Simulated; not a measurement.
# CH4BrOSi at 12 levels of theory: results, times and hardware

CH4BrOSi (SMILES CO[SiH]Br) has 8 atoms, and is taken here as neutral and with spin multiplicity 2. A run at the CCSD(T)/def2-TZVPP level (208 basis functions) finished in 7.3 min, on 4 threads of an Arm Neoverse V1.

Neighbour distances include: Si–Br 2.24 Å, Si–O 1.63 Å, C–O 1.41 Å, Si–H 1.49 Å. Single points, computed with an electronic-structure code. Settings: unrestricted. Each run used 4 threads of an Arm Neoverse V1.

| Method | Basis | Energy (hartree) | Correlation energy (hartree) | Dipole (D) | Wall time | Notes |
| --- | --- | --- | --- | --- | --- | --- |
| LDA | def2-TZVPP (208 functions) | −2973.83526 | – | – | 1.6 s |  |
| BLYP-D4 | def2-TZVPP (208 functions) | −2979.47743 | – | – | 3.1 s |  |
| B97M-V | def2-TZVPP (208 functions) | −2978.91217 | – | – | 15 s |  |
| r²SCAN-D4 | def2-TZVPP (208 functions) | −2979.37573 | – | 1.58 | 8.5 s | also forces |
| HSE06-D4 | def2-TZVPP (208 functions) | −2978.92258 | – | – | 5.5 s |  |
| LC-ωPBE | def2-TZVPP (208 functions) | −2978.95727 | – | – | 4.1 s |  |
| PBE0-D4 | def2-TZVPP (208 functions) | −2978.93074 | – | – | 4.6 s |  |
| B2PLYP | def2-TZVPP (208 functions) | −2978.88413 | – | – | 7.0 s | 16 frozen orbitals |
| MP2 | def2-QZVPP (393 functions) | −2977.71965 | −1.13971 | – | 28 s | 16 frozen orbitals |
| RPA@PBE | def2-TZVPP (208 functions) | −2977.71671 | −1.25972 | – | 7.0 s | 16 frozen orbitals |
| CCSD(T) | def2-TZVPP (208 functions) | −2977.35828 | −0.84269 | – | 7.3 min | 16 frozen orbitals |

No ratio to LDA/def2-TZVPP is drawn for the higher levels, because of different settings or searches for a lower state.

Neighbour distances at the start include: Si–Br 2.27 Å, Si–O 1.68 Å, C–O 1.42 Å, Si–H 1.51 Å. Geometry optimisations, run with an electronic-structure code. Settings: unrestricted.

| Method | Basis | Energy (hartree) | Dipole (D) | Wall time | Hardware |
| --- | --- | --- | --- | --- | --- |
| PBE-D4 | def2-SVP (98 functions) | −2978.25208 | 1.47 | 68 s | 1 thread, Arm Neoverse V1 |
| r²SCAN-D4 | def2-SVP (98 functions) | −2978.82525 | 1.61 | 3.1 min | 1 thread, Arm Neoverse V1 |
| PBE0-D4 | def2-TZVP (171 functions) | −2978.92943 | 1.55 | 68 s | 4 threads, Arm Neoverse V1 |

No ratio to PBE-D4/def2-SVP is drawn for r²SCAN-D4/def2-SVP or PBE0-D4/def2-TZVP, because of different hardware or settings or possibly different numbers of steps.

The CCSD(T)/def2-TZVPP run was launched with `dft run in.yaml --threads 4 --pin off --events-out ev --progress --plain --max-ram 10444MiB`.

Each time is the wall time of a single run on a host shared with other jobs, which makes it rough. The times of the program are those of a development build of December 2026. Unless noted, its times include a search for a lower state from other starts. The results hold for the settings shown, and need not be converged.
